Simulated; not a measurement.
# Timings for AlH4O2: PBE, CCSD(T) and more

AlH4O2 has 7 atoms, and is taken here with a charge of +1 and with spin multiplicity 1. A run at the CCSD(T)/def2-TZVPP level (160 basis functions) needed 18 s, on 2 threads of an Arm Neoverse V1.

Neighbour distances: Al–O 2.11 Å, O–H 0.97 Å. Single points, run with an electronic-structure code. Settings: def2-TZVPP (160 functions). Each one ran with 2 threads of an Arm Neoverse V1.

| Method | Energy (hartree) | Correlation energy (hartree) | HOMO–LUMO gap (eV) | Wall time | Notes |
| --- | --- | --- | --- | --- | --- |
| PBE-D4 | −394.85678 | – | – | 1.4 s |  |
| r²SCAN-D4 | −395.04268 | – | – | 2.6 s |  |
| B3LYP-D4 | −395.18583 | – | – | 1.9 s |  |
| PBE0-D4 | −394.87714 | – | 5.52 | 1.5 s |  |
| ωB97M-V | −395.09076 | – | – | 5.5 s |  |
| CCSD(T) | −394.46367 | −0.60003 | – | 18 s | 7 frozen orbitals |

At the same numerical settings on the same kind of machine, r²SCAN-D4 took about 1.9 times as long as PBE-D4, ωB97M-V about 4.1 times and CCSD(T) about 13 times.

The CCSD(T) run was launched with `dft run in.yaml --threads 2 --pin off --events-out ev --progress --plain --max-ram 4352MiB`.

Each time is the wall time of a single run on a host shared with other jobs, which makes it rough. The times of the program are those of a development build of December 2026. Unless noted, its times include a search for a lower state from other starts. The results hold for the settings shown, and need not be converged.
